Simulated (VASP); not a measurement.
# Timings for Na3SbO3: PBE and r²SCAN

The system is a periodic cell of composition Na3SbO3. A run at the r²SCAN level (28 atoms, 3×3×3 k mesh) took 20 min in VASP, with 1 MPI rank on an Intel Xeon 6975P-C (Granite Rapids).

Cell: 28 atoms, space group I-43m, edges of 8.177 Å, angles of 109.5°, 15.03 Å³ per atom. Single points with forces, stress and field gradients, run with VASP 6.6.1. Settings: plane waves to 520 eV with PAW (Na_pv, O, Sb); a 3×3×3 k mesh; no spin polarisation. Each one ran with 1 MPI rank on an Intel Xeon 6975P-C (Granite Rapids).

| Method | Gap (eV) | Pressure (GPa) | Largest force (eV/Å) | Wall time |
| --- | --- | --- | --- | --- |
| PBE | 3.13 | 3.7 | 0.724 | 10 min |
| r²SCAN | 3.41 | 0.2 | 0.061 | 20 min |

No ratio is drawn from the two times, since the runs differ in settings. From PBE to r²SCAN the gap goes from 3.13 to 3.41 eV. The time of r²SCAN includes a first step with PBE, which took 4.8 min.

Each step of the r²SCAN run was launched with `mpirun -np 1 vasp_std > vasp.out`.

Each time is the wall time of a single run on a shared host, where other jobs can slow it. Gaps are read on the k mesh, which can miss the band edges. The results hold for the settings shown, and need not be converged.
